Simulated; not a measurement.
# SnSiHClF2 at 4 levels of theory: results, times and hardware

SnSiHClF2 (SMILES F[SiH](F)[Sn][Cl]) has 6 atoms, and is taken here as neutral and with spin multiplicity 1. A run at the CCSD(T)/def2-SVP level (95 basis functions) took 9.3 s, on 1 thread of an Intel Xeon 6975P-C (Granite Rapids).

Neighbour distances: Sn–Cl 2.41 Å, Sn–Si 2.68 Å, Si–F 1.63 Å, Si–H 1.49 Å. Single points, computed with an electronic-structure code. Settings: core potential. Each one ran with 1 thread of an Intel Xeon 6975P-C (Granite Rapids).

| Method | Basis | Energy (hartree) | Correlation energy (hartree) | HOMO–LUMO gap (eV) | Dipole (D) | Wall time | Notes |
| --- | --- | --- | --- | --- | --- | --- | --- |
| PBE0 | def2-TZVPD (234 functions) | −1164.12074 | – | 3.27 | 2.91 | 11 s | also forces |
| MP2 | def2-TZVPP (210 functions) | −1162.64456 | −1.10059 | – | – | 7.2 s | 16 frozen orbitals |
| CCSD(T) | def2-SVP (95 functions) | −1161.73153 | −0.72556 | – | – | 9.3 s | 16 frozen orbitals |

No ratio to PBE0/def2-TZVPD is drawn for MP2/def2-TZVPP or CCSD(T)/def2-SVP, since the runs differ in settings.

Another geometry was used too. Neighbour distances: Sn–Cl 2.35 Å, Sn–Si 2.71 Å, Si–F 1.62 Å, Si–H 1.47 Å. Single point, run with an electronic-structure code. Settings: def2-SVP (95 functions); no search from other starts; core potential. r²SCAN-D4 took 1.6 s on 1 thread of an Intel Xeon 6975P-C (Granite Rapids). Result: energy −1163.97486 hartree, HOMO–LUMO gap 1.78 eV.

The CCSD(T)/def2-SVP run was launched with `dft run input.yaml --threads 1 --pin off --max-ram 2610MiB --events-out events.jsonl --progress --plain --runs-dir runs`.

Each time is the wall time of a single run on a shared host, where other jobs can slow it. The program was a development build of December 2026, and later builds may differ in speed. Unless noted, its times include a search for a lower state from other starts. Results belong to these settings; their convergence is not shown here.
